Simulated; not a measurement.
# Timings for AlSiNH4O: HF and r²SCAN

AlSiNH4O (SMILES O[Si]1=[NH+][AlH2-]1) has 8 atoms, and is taken here as neutral and with spin multiplicity 1. A run at the r²SCAN-D4/def2-SVP level (84 basis functions) finished in 2.8 s, on 2 threads of an Intel Xeon at 2.5 GHz (Skylake/Cascade Lake). Every run below took under ten seconds.

Neighbour distances include: Al–Si 2.48 Å, Si–O 1.62 Å, Si–N 1.72 Å, Al–N 1.84 Å. Single points, computed with an electronic-structure code. Each run used 2 threads of an Intel Xeon at 2.5 GHz (Skylake/Cascade Lake).
- r²SCAN-D4 (def2-SVP, 84 functions; no search from other starts): 2.8 s; energy −663.94938 hartree, HOMO–LUMO gap 4.57 eV
- HF (STO-3G, 32 functions): 0.50 s; energy −654.51751 hartree

No cost ratio is given, since the runs differ in settings.

The r²SCAN-D4/def2-SVP run was launched with `dft run input.yaml --threads 2 --pin off --max-ram 4350MiB --events-out events.jsonl --progress --plain --runs-dir runs`.

Each time is the wall time of a single run on a host shared with other jobs, which makes it rough. The program was a development build of December 2026, and later builds may differ in speed. Unless noted, its times include a search for a lower state from other starts. Results belong to these settings; their convergence is not shown here.
